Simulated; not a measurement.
# C3H8GeO2Si at 2 levels of theory: results, times and hardware

C3H8GeO2Si has 15 atoms, and is taken here as neutral and with spin multiplicity 1. A run at the CCSD(T)/def2-SVP level (160 basis functions) needed 55 s, on 4 threads of an Arm Neoverse V1. Every run below took under a minute.

Neighbour distances include: Ge–Si 2.89 Å, Ge–O 1.79 Å, Si–O 1.67 Å, Si–C 1.94 Å. Single points, run with an electronic-structure code. Each run used 4 threads of an Arm Neoverse V1.

| Method | Basis | Energy (hartree) | Correlation energy (hartree) | Wall time | Notes |
| --- | --- | --- | --- | --- | --- |
| MP2 | def2-TZVPP (357 functions) | −2633.79359 | −1.32983 | 14 s | 19 frozen orbitals |
| CCSD(T) | def2-SVP (160 functions) | −2632.94792 | −1.17702 | 55 s | 19 frozen orbitals |

No ratio is drawn from the two times, since the runs differ in settings.

The CCSD(T)/def2-SVP run was launched with `dft run input.yaml --threads 4 --pin off --max-ram 7830MiB --events-out events.jsonl --progress --plain --runs-dir runs`.

Each time is the wall time of a single run on a host shared with other jobs, which makes it rough. The program was a development build of December 2026, and later builds may differ in speed. Unless noted, its times include a search for a lower state from other starts. Results belong to these settings; their convergence is not shown here.
